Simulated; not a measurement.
# C4H4OSe: results and run times by method

C4H4OSe (SMILES C#CC(=O)C[SeH]) has 10 atoms, and is taken here as neutral and with spin multiplicity 1. A run at the r²SCAN-D4/def2-SVP level (122 basis functions) needed 0.86 s, on 2 threads of an AMD EPYC 9R45 (Zen 5). Every run below took under ten seconds.

Neighbour distances include: C–Se 1.98 Å, C–O 1.21 Å, C–C 1.20 to 1.51 Å, Se–H 1.45 Å. Single points, computed with an electronic-structure code. Each one ran with 2 threads of an AMD EPYC 9R45 (Zen 5).
- r²SCAN-D4 (def2-SVP, 122 functions; no search from other starts): 0.86 s; energy −2630.91551 hartree
- HF (STO-3G, 47 functions): 0.18 s; energy −2599.21459 hartree

No cost ratio is given, since the runs differ in settings.

The r²SCAN-D4/def2-SVP run was launched with `dft run input.yaml --threads 2 --pin off --max-ram 4350MiB --events-out events.jsonl --progress --plain --runs-dir runs`.

Each time is the wall time of a single run on a shared host, where other jobs can slow it. The times of the program are those of a development build of December 2026. Unless noted, its times include a search for a lower state from other starts. The results hold for the settings shown, and need not be converged.
